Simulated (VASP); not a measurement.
# Sb3: results and run times by method

The system is a slab of composition Sb3. A run at the r²SCAN level (3 atoms, 9×9×1 k mesh) took 2.2 min in VASP, with 1 MPI rank on an Intel Xeon 6975P-C (Granite Rapids).

Cell: 3 atoms, edges of 3.334, 3.334 and 21.444 Å, angles of 90°, 90° and 120°. Single points with forces and stress, run with VASP 6.6.1. Settings: plane waves to 520 eV with PAW (Sb); an 11×11×1 k mesh; no spin polarisation. Each run used 1 MPI rank on an Intel Xeon 6975P-C (Granite Rapids).

| Method | Gap (eV) | Largest force (eV/Å) | Wall time |
| --- | --- | --- | --- |
| LDA | none | 0.069 | 32 s |
| PBEsol | none | 0.009 | 38 s |

No cost ratio is given, because of possibly different loads on the hosts.

Another structure of this composition: 3 atoms, edges of 3.349, 3.349 and 22.585 Å, angles of 90°, 90° and 120°. Single point with forces and stress, computed with VASP 6.6.1. Settings: plane waves to 520 eV with PAW (Sb); a 9×9×1 k mesh; no spin polarisation. r²SCAN took 2.2 min with 1 MPI rank on an Intel Xeon 6975P-C (Granite Rapids). Result: no gap.

The time of r²SCAN includes a first step with PBE, which took 20 s.

Each step of the r²SCAN run was launched with `mpirun -np 1 vasp_std > vasp.out`.

Each time is the wall time of a single run on a shared host, where other jobs can slow it. Results belong to these settings; their convergence is not shown here.
